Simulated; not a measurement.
C6H5NO at 2 levels of theory: results, times and hardware

C6H5NO (SMILES N#CC1C=CC=C1O) has 13 atoms, and is taken here as neutral and with spin multiplicity 1. A run at the r²SCAN-D4/def2-SVP level (137 basis functions) finished in 2.5 s, on 2 threads of an Intel Xeon at 2.7 GHz. Every run below took under ten seconds.

Neighbour distances include: C–O 1.35 Å, C–N 1.14 Å, C–C 1.34 to 1.52 Å, O–H 0.96 Å. Single points, run with an electronic-structure code. Hardware for each run: 2 threads of an Intel Xeon at 2.7 GHz.

Method     Basis                     Energy (hartree)  HOMO–LUMO gap (eV)  Wall time  Notes
r²SCAN-D4  def2-SVP (137 functions)  −361.08443        3.70                2.5 s      no search from other starts
HF         STO-3G (45 functions)     −354.83251        –                   0.39 s

No ratio is drawn from the two times, since the runs differ in settings.

The r²SCAN-D4/def2-SVP run was launched with:
    dft run input.yaml --threads 2 --pin off --max-ram 5220MiB --events-out events.jsonl --progress --plain --runs-dir runs

Each time is the wall time of a single run on a host shared with other jobs, which makes it rough. The times of the program are those of a development build of December 2026. Unless noted, its times include a search for a lower state from other starts. Results belong to these settings; their convergence is not shown here.
